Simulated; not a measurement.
# How long does PBE0 take for C36H14S14?

C36H14S14 has 64 atoms, and is taken here with a charge of +1 and with spin multiplicity 2. A run at the PBE0-D4/def2-SVP level (826 basis functions) took 48 s, on one NVIDIA H100 GPU and 5 threads of an AMD EPYC 7R13 (Zen 3). Every run below took under a minute.

Neighbour distances: C–S 1.74 to 1.77 Å, C–C 1.39 to 1.44 Å, S–H 1.37 Å, C–H 1.10 Å. Single points, computed with an electronic-structure code. Settings: def2-SVP (826 functions); unrestricted; no search from other starts; density fitting. Each one ran with one NVIDIA H100 GPU and 5 threads of an AMD EPYC 7R13 (Zen 3).
- PBE-D4 (started from an earlier run): 31 s; energy −6948.12921 hartree
- PBE0-D4: 48 s; energy −6948.59606 hartree

No ratio is drawn from the two times, since the runs differ in settings.

The PBE0-D4 run was launched with `dft run in.yaml --threads 5 --pin off --events-out ev --progress --plain --max-ram 66560MiB --backend cuda --devices 0, --max-vram 37GiB`.

Times are wall-clock times, each measured once on a shared host, where other jobs can slow it. Other jobs may have used the GPU too. The times of the program are those of a development build of December 2026. Results belong to these settings; their convergence is not shown here.
